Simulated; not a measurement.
The cost of calculations on Si3NH9ClF

Si3NH9ClF has 15 atoms, and is taken here as neutral and with spin multiplicity 1. A run at the CCSD(T)/def2-TZVPP level (356 basis functions) finished in 8.5 s, on one NVIDIA H100 GPU and 4 threads of an AMD EPYC 7R13 (Zen 3). Every run below took under a minute.

Neighbour distances: Si–F 1.62 Å, Si–N 1.71 to 1.75 Å, Cl–H 1.29 Å, Si–H 1.48 to 1.49 Å. No bond of normal length joins Si3NH8F and HCl, which come within 2.01 Å. The geometry need not be a minimum. Single points, run with an electronic-structure code.

Method     Basis                       Energy (hartree)  Correlation energy (hartree)  HOMO–LUMO gap (eV)  Wall time  Hardware                                            Notes
BLYP-D4    def2-TZVPP (356 functions)  −1488.90877       –                             –                   8.5 s      1 × NVIDIA H100 + 4 threads, AMD EPYC 7R13 (Zen 3)
PBE-D4     def2-TZVPP (356 functions)  −1488.12257       –                             –                   7.5 s      1 × NVIDIA H100 + 4 threads, AMD EPYC 7R13 (Zen 3)
B97M-V     def2-TZVPP (356 functions)  −1488.54998       –                             –                   7.5 s      1 × NVIDIA H100 + 4 threads, AMD EPYC 7R13 (Zen 3)
r²SCAN-D4  def2-TZVPP (356 functions)  −1488.75453       –                             –                   9.0 s      1 × NVIDIA H100 + 4 threads, AMD EPYC 7R13 (Zen 3)
HF         STO-3G (55 functions)       −1468.46598       –                             –                   0.71 s     4 threads, AMD EPYC 7R13 (Zen 3)
B3LYP-D4   def2-TZVPP (356 functions)  −1489.04904       –                             –                   7.5 s      1 × NVIDIA H100 + 4 threads, AMD EPYC 7R13 (Zen 3)
PBE0-D4    def2-TZVPP (356 functions)  −1488.25938       –                             7.83                11 s       1 × NVIDIA H100 + 4 threads, AMD EPYC 7R13 (Zen 3)
ωB97M-V    def2-TZVPP (356 functions)  −1488.78816       –                             –                   9.5 s      1 × NVIDIA H100 + 4 threads, AMD EPYC 7R13 (Zen 3)
PBE-QIDH   def2-TZVPP (356 functions)  −1487.90102       –                             –                   4.9 s      1 × NVIDIA H100 + 4 threads, AMD EPYC 7R13 (Zen 3)  22 frozen orbitals
MP2        def2-QZVPP (664 functions)  −1486.87709       −1.13290                      –                   7.5 s      1 × NVIDIA H100 + 4 threads, AMD EPYC 7R13 (Zen 3)  22 frozen orbitals
RPA@PBE    def2-TZVPP (356 functions)  −1487.40428       −1.79836                      –                   9.5 s      1 × NVIDIA H100 + 4 threads, AMD EPYC 7R13 (Zen 3)  22 frozen orbitals
CCSD(T)    def2-TZVPP (356 functions)  −1486.85669       −1.16129                      –                   8.5 s      1 × NVIDIA H100 + 4 threads, AMD EPYC 7R13 (Zen 3)  22 frozen orbitals

No ratio to PBE-D4/def2-TZVPP is drawn for the higher levels, because of different settings or a GPU on a shared host. A busy host probably lengthened several of these runs.

The CCSD(T)/def2-TZVPP run was launched with:
    dft run in.yaml --threads 4 --pin off --events-out ev --progress --plain --max-ram 66560MiB --backend cuda --devices 0, --max-vram 37GiB

Each time is the wall time of a single run on a host shared with other jobs, which makes it rough. Other jobs may have used the GPU too. The times of the program are those of a development build of December 2026. Unless noted, its times include a search for a lower state from other starts. The results hold for the settings shown, and need not be converged.
